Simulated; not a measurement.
# What MP2 and CCSD(T) cost for C4H7BN2S

C4H7BN2S (SMILES NB(N)c1cccs1) has 15 atoms, and is taken here as neutral and with spin multiplicity 3, which need not be its ground state. A run at the CCSD(T)/def2-SVP level (151 basis functions) took 3.2 min, on 4 threads of an Arm Neoverse V2. Every run below took under five minutes.

Neighbour distances include: C–S 1.78 to 1.79 Å, C–C 1.36 to 1.49 Å, B–N 1.42 to 1.43 Å, B–C 1.55 Å. Single points, computed with an electronic-structure code. Settings: unrestricted. Each run used 4 threads of an Arm Neoverse V2.

| Method | Basis | Energy (hartree) | Correlation energy (hartree) | Wall time | Notes |
| --- | --- | --- | --- | --- | --- |
| MP2 | def2-TZVPP (357 functions) | −688.06157 | −1.26513 | 37 s | 12 frozen orbitals |
| CCSD(T) | def2-SVP (151 functions) | −687.46334 | −1.13430 | 3.2 min | 12 frozen orbitals |

No cost ratio is given, since the runs differ in settings. ⟨S²⟩ of the unrestricted determinant reaches 2.16, against 2.00 for a pure spin state.

The CCSD(T)/def2-SVP run was launched with `dft run input.yaml --threads 4 --pin off --max-ram 7830MiB --events-out events.jsonl --progress --plain --runs-dir runs`.

Times are wall-clock times, each measured once on a shared host, where other jobs can slow it. The program was a development build of December 2026, and later builds may differ in speed. Unless noted, its times include a search for a lower state from other starts. The results hold for the settings shown, and need not be converged.
